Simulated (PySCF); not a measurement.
# C5H15BGaNO2: results and run times by method

C5H15BGaNO2 (SMILES C[N+]1(C)[GaH2-][CH2]CC1B(O)O) has 25 atoms, and is taken here as neutral and with spin multiplicity 1. An NMR calculation at the PBE0/pcSseg-1 level (269 basis functions) finished in 3.2 min in PySCF, on 1 thread of an Arm Neoverse N1. Every run below took under five minutes.

Neighbour distances include: Ga–N 2.16 Å, Ga–C 2.01 Å, C–N 1.46 to 1.49 Å, B–O 1.36 Å. NMR calculations, run with PySCF 2.14.0 (with in-house routines). Settings: pcSseg-1 (269 functions); density fitting. Each run used 1 thread of an Arm Neoverse N1.

| Method | Mean C shielding (ppm) | Mean H shielding (ppm) | HOMO–LUMO gap (eV) | Wall time | Notes |
| --- | --- | --- | --- | --- | --- |
| PBE | 140.5 | 28.48 | 5.13 | 2.9 min |  |
| PBE0 | 147.2 | 28.68 | 7.24 | 3.2 min | also field gradients and fields on a grid |

No cost ratio is given, since the runs differ in settings.

Each time is the wall time of a single run on a host shared with other jobs, which makes it rough. Results belong to these settings; their convergence is not shown here.
